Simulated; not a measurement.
# The cost of calculations on C3H9BS

C3H9BS (SMILES BC(S)CC) has 14 atoms, and is taken here as neutral and with spin multiplicity 1. A run at the CCSD(T)/def2-SVP level (119 basis functions) finished in 5.4 s, on 2 threads of an Intel Xeon 6975P-C (Granite Rapids). Every run below took under ten seconds.

Neighbour distances include: C–S 1.83 Å, C–C 1.52 to 1.53 Å, B–C 1.56 Å, S–H 1.35 Å. Single points, run with an electronic-structure code. Each one ran with 2 threads of an Intel Xeon 6975P-C (Granite Rapids).
- MP2 (def2-TZVPP, 292 functions; 9 frozen orbitals): 5.4 s; energy −541.90644 hartree, correlation energy −0.80863 hartree
- CCSD(T) (def2-SVP, 119 functions; 9 frozen orbitals): 5.4 s; energy −541.54848 hartree, correlation energy −0.74299 hartree

No ratio is drawn from the two times, since the runs differ in settings.

Another geometry was used too. Neighbour distances include: C–S 1.85 Å, C–C 1.52 to 1.53 Å, B–C 1.57 Å, S–H 1.34 Å. Single point, run with an electronic-structure code. Settings: def2-SVP (119 functions); no search from other starts. r²SCAN-D4 took 1.1 s on 2 threads of an Intel Xeon 6975P-C (Granite Rapids). Result: energy −542.39103 hartree, HOMO–LUMO gap 3.38 eV.

The CCSD(T)/def2-SVP run was launched with `dft run input.yaml --threads 2 --pin off --max-ram 5220MiB --events-out events.jsonl --progress --plain --runs-dir runs`.

Times are wall-clock times, each measured once on a shared host, where other jobs can slow it. The times of the program are those of a development build of December 2026. Unless noted, its times include a search for a lower state from other starts. Results belong to these settings; their convergence is not shown here.
